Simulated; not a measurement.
# The cost of calculations on CH5GaS

CH5GaS has 8 atoms, and is taken here as neutral and with spin multiplicity 1. A run at the CCSD(T)/def2-TZVPP level (191 basis functions) finished in 71 s, on 4 threads of an Intel Xeon at 2.5 GHz. Every run below took under five minutes.

Neighbour distances include: Ga–S 2.21 Å, Ga–C 1.96 Å, Ga–H 1.56 Å, S–H 1.34 Å. The geometry need not be a minimum. Single points, computed with an electronic-structure code. Hardware for each run: 4 threads of an Intel Xeon at 2.5 GHz.

| Method | Basis | Energy (hartree) | Correlation energy (hartree) | HOMO–LUMO gap (eV) | Wall time | Notes |
| --- | --- | --- | --- | --- | --- | --- |
| LDA | def2-TZVPP (191 functions) | −2359.41929 | – | – | 7.0 s |  |
| PBE-D4 | def2-TZVPP (191 functions) | −2363.70278 | – | – | 7.1 s |  |
| B97M-V | def2-TZVPP (191 functions) | −2363.75687 | – | – | 21 s |  |
| r²SCAN-D4 | def2-TZVPP (191 functions) | −2364.16196 | – | – | 11 s |  |
| HF | STO-3G (37 functions) | −2334.39942 | – | – | 1.1 s |  |
| B3LYP-D4 | def2-TZVPP (191 functions) | −2364.30820 | – | – | 8.5 s |  |
| PBE0-D4 | def2-TZVPP (191 functions) | −2363.78479 | – | 6.46 | 12 s |  |
| ωB97M-V | def2-TZVPP (191 functions) | −2364.06442 | – | – | 19 s |  |
| B2PLYP | def2-TZVPP (191 functions) | −2363.69032 | – | – | 14 s | 15 frozen orbitals |
| MP2 | def2-QZVPP (366 functions) | −2362.54381 | −0.86581 | – | 45 s | 15 frozen orbitals |
| RPA@PBE | def2-TZVPP (191 functions) | −2362.55707 | −0.98492 | – | 14 s | 15 frozen orbitals |
| CCSD(T) | def2-TZVPP (191 functions) | −2362.27394 | −0.64941 | – | 71 s | 15 frozen orbitals |

No ratio to PBE-D4/def2-TZVPP is drawn for the higher levels, because of different settings or possibly different loads on the hosts.

The CCSD(T)/def2-TZVPP run was launched with `dft run in.yaml --threads 4 --pin off --events-out ev --progress --plain --max-ram 9574MiB`.

Each time is the wall time of a single run on a shared host, where other jobs can slow it. The times of the program are those of a development build of December 2026. Unless noted, its times include a search for a lower state from other starts. Results belong to these settings; their convergence is not shown here.
